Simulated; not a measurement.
# Ge2H6OF2 at 2 levels of theory: results, times and hardware

Ge2H6OF2 has 11 atoms, and is taken here as neutral and with spin multiplicity 1. A geometry optimisation at the PBE0/def2-SVP level (136 basis functions) finished in 71 s, on 4 threads of an Arm Neoverse V2. Every run below took under five minutes.

Neighbour distances at the start include: Ge–Ge 2.42 Å, Ge–F 1.73 to 1.74 Å, Ge–O 1.77 Å, Ge–H 1.53 to 1.54 Å. No bond of normal length joins Ge2H4OF2 and H2, which come within 2.21 Å. Geometry optimisation, run with an electronic-structure code. Settings: def2-SVP (136 functions). PBE0 took 71 s on 4 threads of an Arm Neoverse V2. Result: energy −4431.06206 hartree, dipole 1.92 D.

Neighbour distances at the start include: Ge–Ge 2.41 Å, Ge–F 1.77 Å, Ge–O 1.79 Å, Ge–H 1.55 Å. No bond of normal length joins Ge2H4OF2 and H2, which come within 2.25 Å. Geometry optimisation, computed with an electronic-structure code. Settings: def2-SVP (136 functions). BLYP took 26 s on 4 threads of an Arm Neoverse V2. Result: energy −4431.92536 hartree, dipole 2.06 D.

The PBE0 run was launched with `dft run input.yaml --threads 4 --pin off --max-ram 5120MiB --backend cpu --events-out ev --progress --plain --runs-dir out`.

Times are wall-clock times, each measured once on a shared host, where other jobs can slow it. The program was a development build of December 2026, and later builds may differ in speed. Unless noted, its times include a search for a lower state from other starts. The results hold for the settings shown, and need not be converged.
